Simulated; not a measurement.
# How long does CCSD(T) take for C5H11ClSi?

C5H11ClSi (SMILES [SiH3]C1(Cl)CCCC1) has 18 atoms, and is taken here as neutral and with spin multiplicity 1. A run at the CCSD(T)/def2-SVP level (161 basis functions) needed 68 s, on 2 threads of an Arm Neoverse V2. Every run below took under five minutes.

Neighbour distances include: C–Cl 1.86 Å, Si–C 1.90 Å, C–C 1.53 to 1.55 Å, Si–H 1.49 to 1.50 Å. Single points, run with an electronic-structure code. Each one ran with 2 threads of an Arm Neoverse V2.
- MP2 (def2-TZVPP, 393 functions; 15 frozen orbitals): 21 s; energy −945.44304 hartree, correlation energy −1.17705 hartree
- CCSD(T) (def2-SVP, 161 functions; 15 frozen orbitals): 68 s; energy −944.85883 hartree, correlation energy −1.06162 hartree

No cost ratio is given, since the runs differ in settings.

Another geometry was used too. Neighbour distances include: C–Cl 1.80 Å, Si–C 1.91 Å, C–C 1.52 to 1.54 Å, Si–H 1.46 Å. Single point, run with an electronic-structure code. Settings: def2-SVP (161 functions); no search from other starts. r²SCAN-D4 took 3.9 s on 2 threads of an Arm Neoverse V2. Result: energy −946.28754 hartree, HOMO–LUMO gap 6.59 eV.

The CCSD(T)/def2-SVP run was launched with `dft run input.yaml --threads 2 --pin off --max-ram 5220MiB --events-out events.jsonl --progress --plain --runs-dir runs`.

Each time is the wall time of a single run on a shared host, where other jobs can slow it. The times of the program are those of a development build of December 2026. Unless noted, its times include a search for a lower state from other starts. The results hold for the settings shown, and need not be converged.
